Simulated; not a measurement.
# The cost of calculations on MgGeH4

MgGeH4 has 6 atoms, and is taken here as neutral and with spin multiplicity 1. A run at the CCSD(T)/def2-TZVPP level (136 basis functions) took 7.5 s, on 2 threads of an Intel Xeon 6975P-C (Granite Rapids). Every run below took under ten seconds.

Neighbour distances: Mg–Ge 2.56 Å, Ge–H 1.62 Å, H–H 0.75 Å. No bond of normal length joins MgGeH2 and H2, which come within 3.71 Å. Single points, computed with an electronic-structure code. Settings: def2-TZVPP (136 functions). Each one ran with 2 threads of an Intel Xeon 6975P-C (Granite Rapids).

| Method | Energy (hartree) | Correlation energy (hartree) | HOMO–LUMO gap (eV) | Wall time | Notes |
| --- | --- | --- | --- | --- | --- |
| PBE-D4 | −2278.97610 | – | – | 0.65 s |  |
| r²SCAN-D4 | −2279.37388 | – | – | 1.1 s |  |
| B3LYP-D4 | −2279.50286 | – | – | 0.85 s |  |
| PBE0-D4 | −2279.04450 | – | 3.47 | 0.85 s |  |
| ωB97M-V | −2279.26819 | – | – | 2.8 s |  |
| CCSD(T) | −2277.75023 | −0.53257 | – | 7.5 s | 10 frozen orbitals |

On like hardware and at like settings, ωB97M-V took about 2.4 times as long as r²SCAN-D4, and CCSD(T) about 6.5 times. No ratio to r²SCAN-D4 is drawn for B3LYP-D4 or PBE0-D4, because of a very short run.

The CCSD(T) run was launched with `dft run in.yaml --threads 2 --pin off --events-out ev --progress --plain --max-ram 4352MiB`.

Times are wall-clock times, each measured once on a shared host, where other jobs can slow it. The times of the program are those of a development build of December 2026. Unless noted, its times include a search for a lower state from other starts. The results hold for the settings shown, and need not be converged.
